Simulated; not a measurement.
# C2H5BSi: results and run times by method

C2H5BSi has 9 atoms, and is taken here as neutral and with spin multiplicity 1. A run at the CCSD(T)/def2-TZVPP level (205 basis functions) needed 52 s, on 2 threads of an Intel Xeon Platinum 8259CL (Cascade Lake).

Neighbour distances include: Si–C 1.78 Å, B–Si 1.93 Å, C–C 1.35 Å, C–H 1.08 Å. Single points, run with an electronic-structure code. Settings: def2-TZVPP (205 functions). Hardware for each run: 2 threads of an Intel Xeon Platinum 8259CL (Cascade Lake).

| Method | Energy (hartree) | Correlation energy (hartree) | HOMO–LUMO gap (eV) | Wall time | Notes |
| --- | --- | --- | --- | --- | --- |
| PBE-D4 | −393.21094 | – | – | 3.8 s |  |
| r²SCAN-D4 | −393.41064 | – | – | 6.5 s |  |
| B3LYP-D4 | −393.54247 | – | – | 5.5 s |  |
| PBE0-D4 | −393.25136 | – | 6.62 | 5.5 s |  |
| ωB97M-V | −393.42736 | – | – | 14 s |  |
| CCSD(T) | −392.80337 | −0.61068 | – | 52 s | 8 frozen orbitals |

On like hardware and at like settings, r²SCAN-D4 took about 1.7 times as long as PBE-D4, ωB97M-V about 3.5 times and CCSD(T) about 14 times.

The CCSD(T) run was launched with `dft run in.yaml --threads 2 --pin off --events-out ev --progress --plain --max-ram 4352MiB`.

Times are wall-clock times, each measured once on a shared host, where other jobs can slow it. The times of the program are those of a development build of December 2026. Unless noted, its times include a search for a lower state from other starts. Results belong to these settings; their convergence is not shown here.
